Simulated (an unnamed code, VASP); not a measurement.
# AuAlCl4: PBEsol and r²SCAN

The system is a crystal of composition AuAlCl4. A relaxation of cell and atoms at the r²SCAN+rVV10 level (6 atoms, 6×6×6 k mesh) took 26 min in VASP, with 1 MPI rank on an AMD EPYC (Zen 4).

Starting cell: 6 atoms, space group F-43m, edges of 5.683 Å, angles of 60°, 21.64 Å³ per atom. Relaxation of cell and atoms, computed with VASP 6.6.1. Settings: plane waves to 550 eV with PAW (Al, Au, Cl); a 6×6×6 k mesh; no spin polarisation. r²SCAN+rVV10 took 26 min with 1 MPI rank on an AMD EPYC (Zen 4). Result: relaxed volume 23.33 Å³/atom, no gap.

The time of r²SCAN+rVV10 includes a first relaxation with PBE, which took 3.0 min.

Starting cell: 6 atoms, space group P1, edges of 5.676, 5.635 and 5.690 Å, angles of 59.5°, 59° and 59.3°, 21.07 Å³ per atom. Relaxation of cell and atoms, run with the unnamed code. Settings: plane waves to 420 eV with PAW; a 4×4×4 k mesh; no spin polarisation; PBEsol. Result: relaxed volume 28.58 Å³/atom, gap 3.01 eV.

Each step of the r²SCAN+rVV10 run was launched with `mpirun -np 1 vasp_std > vasp.out`.

Each time is the wall time of a single run on a host shared with other jobs, which makes it rough. The unnamed code was a development build of December 2026. Gaps are read on the k mesh, which can miss the band edges. The results hold for the settings shown, and need not be converged.
